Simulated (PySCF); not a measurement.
# How long does PBE0 take for C7H7BF2?

C7H7BF2 (SMILES FC(F)C1=CC=CC=CB1) has 17 atoms, and is taken here as neutral and with spin multiplicity 1. An NMR calculation at the PBE0/pcSseg-1 level (205 basis functions) needed 19 s in PySCF, on 1 thread of an AMD EPYC 9R45 (Zen 5). Every run below took under a minute.

Neighbour distances include: C–F 1.35 to 1.36 Å, C–C 1.37 to 1.51 Å, B–C 1.52 to 1.53 Å, C–H 1.09 to 1.10 Å. NMR calculations, computed with PySCF 2.14.0 (with in-house routines). Settings: pcSseg-1 (205 functions); density fitting. Hardware for each run: 1 thread of an AMD EPYC 9R45 (Zen 5).

| Method | Mean C shielding (ppm) | Mean H shielding (ppm) | HOMO–LUMO gap (eV) | Wall time | Notes |
| --- | --- | --- | --- | --- | --- |
| PBE0 | 34.5 | 23.32 | 5.07 | 19 s | continuum solvent, tetrahydrofuran |
| WP04 | 24.6 | 24.26 | 4.14 | 18 s |  |

No cost ratio is given, since the runs differ in settings.

Times are wall-clock times, each measured once on a host shared with other jobs, which makes it rough. The results hold for the settings shown, and need not be converged.
